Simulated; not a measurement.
Timings for C6H6BN: HF and r²SCAN

C6H6BN (SMILES CC1=CC=C(C#N)B1) has 14 atoms, and is taken here as neutral and with spin multiplicity 1. A run at the r²SCAN-D4/def2-SVP level (142 basis functions) finished in 7.2 s, on 2 threads of an Intel Xeon at 2.5 GHz (Skylake/Cascade Lake). Every run below took under ten seconds.

Neighbour distances include: C–N 1.15 Å, C–C 1.34 to 1.49 Å, B–C 1.58 to 1.59 Å, C–H 1.08 to 1.09 Å. Single points, computed with an electronic-structure code. Hardware for each run: 2 threads of an Intel Xeon at 2.5 GHz (Skylake/Cascade Lake).

Method     Basis                     Energy (hartree)  HOMO–LUMO gap (eV)  Wall time  Notes
r²SCAN-D4  def2-SVP (142 functions)  −311.35681        1.57                7.2 s      no search from other starts
HF         STO-3G (46 functions)     −305.95821        –                   2.4 s

No cost ratio is given, since the runs differ in settings. A busy host probably lengthened the run of HF/STO-3G.

The r²SCAN-D4/def2-SVP run was launched with:
    dft run input.yaml --threads 2 --pin off --max-ram 5220MiB --events-out events.jsonl --progress --plain --runs-dir runs

Each time is the wall time of a single run on a host shared with other jobs, which makes it rough. The times of the program are those of a development build of December 2026. Unless noted, its times include a search for a lower state from other starts. The results hold for the settings shown, and need not be converged.
